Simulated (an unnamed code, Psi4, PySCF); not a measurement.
P2: results and run times by method

P2 has 2 atoms, and is taken here with a charge of +1 and with spin multiplicity 2. A run at the CCSD(T)/def2-QZVPP level (140 basis functions) needed 14 s in the unnamed code, on one NVIDIA H100 GPU and 2 threads of an AMD EPYC 7R13 (Zen 3).

Neighbour distances: P–P 2.06 Å. Single points, run with the unnamed code.

Method          Basis                       Energy (hartree)  Correlation energy (hartree)  Wall time  Hardware                                            Notes
PBE             cc-pVDZ (36 functions)      −682.00208        –                             3.6 s      1 thread, Intel Xeon at 2.5 GHz                     unrestricted
revPBE          cc-pVDZ (36 functions)      −682.19192        –                             4.2 s      1 thread, Intel Xeon at 2.5 GHz                     unrestricted
r²SCAN          cc-pVDZ (36 functions)      −682.25386        –                             11 s       1 thread, Intel Xeon at 2.5 GHz                     unrestricted
HF              cc-pVDZ (36 functions)      −681.12991        –                             4.3 s      1 thread, Intel Xeon at 2.5 GHz                     unrestricted
B3LYP           cc-pVDZ (36 functions)      −682.34758        –                             3.5 s      1 thread, Intel Xeon at 2.5 GHz                     unrestricted
PBE0            cc-pVDZ (36 functions)      −682.04861        –                             3.2 s      1 thread, Intel Xeon at 2.5 GHz                     unrestricted
ωB97M-V         cc-pVDZ (36 functions)      −682.27767        –                             8.5 s      1 thread, Intel Xeon at 2.5 GHz                     unrestricted
B2PLYP          cc-pVDZ (36 functions)      −682.05670        –                             8.6 s      1 thread, Intel Xeon at 2.5 GHz                     10 frozen orbitals; unrestricted
MP2             def2-SVPD (48 functions)    −681.07858        −0.16400                      1.8 s      1 thread, Arm Neoverse V1                           10 frozen orbitals; unrestricted; also forces
RPA@PBE         cc-pVDZ (36 functions)      −681.44928        −0.34856                      6.0 s      1 thread, Intel Xeon at 2.5 GHz                     10 frozen orbitals; unrestricted
SC-NEVPT2(5,7)  def2-SVP (36 functions)     −681.11374        –                             6.0 s      1 thread, Intel Xeon at 2.5 GHz                     restricted open-shell
CCSD(T)         cc-pVDZ (36 functions)      −681.35086        −0.22095                      17 s       1 thread, Intel Xeon at 2.5 GHz                     10 frozen orbitals; unrestricted
CCSD(T)         def2-QZVPP (140 functions)  −681.44638        −0.28173                      14 s       1 × NVIDIA H100 + 2 threads, AMD EPYC 7R13 (Zen 3)  10 frozen orbitals; unrestricted
CCSDT           def2-SVP (36 functions)     −681.12883        −0.23725                      5.5 s      1 thread, Arm Neoverse V2                           10 frozen orbitals; restricted open-shell
CCSDT(Q)        cc-pVDZ (36 functions)      −681.35528        −0.23949                      27 s       1 thread, Intel Xeon at 2.5 GHz                     10 frozen orbitals; restricted open-shell
full CI         6-31G (26 functions)        −681.14686        –                             37 s       1 thread, Arm Neoverse V2                           10 frozen orbitals; restricted open-shell

No ratio to PBE/cc-pVDZ is drawn for the higher levels, because of different hardware or settings or searches for a lower state. ⟨S²⟩ of the unrestricted determinant reaches 1.33, against 0.75 for a pure spin state. The T1 diagnostic reaches 0.096, so coupled cluster is less dependable here than usual. A busy host probably lengthened the run of HF/cc-pVDZ.

Another geometry was used too. Neighbour distances: P–P 1.97 Å. Single points, computed with the unnamed code.

Method   Basis                   Energy (hartree)  Correlation energy (hartree)  Wall time  Hardware                                            Notes
PBE      cc-pVTZ (68 functions)  −682.02572        –                             3.7 s      1 thread, Arm Neoverse V1                           unrestricted
CCSDTQ   cc-pVDZ (36 functions)  −681.35376        −0.23099                      15 s       1 × NVIDIA H100 + 2 threads, AMD EPYC 7R13 (Zen 3)  10 frozen orbitals; restricted open-shell
full CI  cc-pVDZ (36 functions)  −681.35390        –                             29 s       1 × NVIDIA H100 + 2 threads, AMD EPYC 7R13 (Zen 3)  10 frozen orbitals; restricted open-shell

No ratio to PBE/cc-pVTZ is drawn for CCSDTQ/cc-pVDZ or full CI/cc-pVDZ, since the runs differ in hardware and settings.

Another geometry was used too. Neighbour distances: P–P 1.89 Å. Single points, computed with Psi4 1.11. Settings: def2-TZVPPD (96 functions); unrestricted.

Method   Energy (hartree)  Correlation energy (hartree)  Notes
PBE      −682.01499        –                             also forces
r²SCAN   −682.26949        –
HF       −681.11082        –                             also forces
ωB97M-V  −682.27668        –
B2PLYP   −682.08002        –                             10 frozen orbitals; density fitting for correlation
MP2      −681.36756        −0.25674                      10 frozen orbitals
MP3      −681.38241        −0.27158                      10 frozen orbitals
CCSD     −681.38497        −0.27415                      10 frozen orbitals

MP2 gives 94 % of the correlation energy of CCSD.

The geometry is the same as just above. Single points, computed with PySCF 2.14.0. Settings: STO-6G (18 functions); unrestricted. Each one ran with 1 thread of an Arm Neoverse V1.

Method   Energy (hartree)  Correlation energy (hartree)  Notes
PBE      −679.60869        –
r²SCAN   −679.90615        –
PBE0     −679.67958        –
B2PLYP   −679.65388        –                             10 frozen orbitals
MP2      −678.89326        −0.10570                      10 frozen orbitals
CISD     −678.89370        −0.10614                      10 frozen orbitals
CCSD(T)  −678.90222        −0.11466                      10 frozen orbitals
CCSDT    −678.90262        −0.11506                      10 frozen orbitals

No ratio to PBE is drawn for the higher levels, because of a very short run. CCSDT lies 0.40 millihartree below CCSD(T).

The CCSD(T)/def2-QZVPP run was launched with:
    dft run in.yaml --threads 2 --pin off --events-out ev --progress --plain --max-ram 23808MiB --backend cuda --devices 0, --max-vram 18GiB

Times are wall-clock times, each measured once on a shared host, where other jobs can slow it. Other jobs may have used the GPU too. The unnamed code was a development build of December 2026, and later builds may differ in speed. Unless noted, its times include a search for a lower state from other starts. The results hold for the settings shown, and need not be converged.
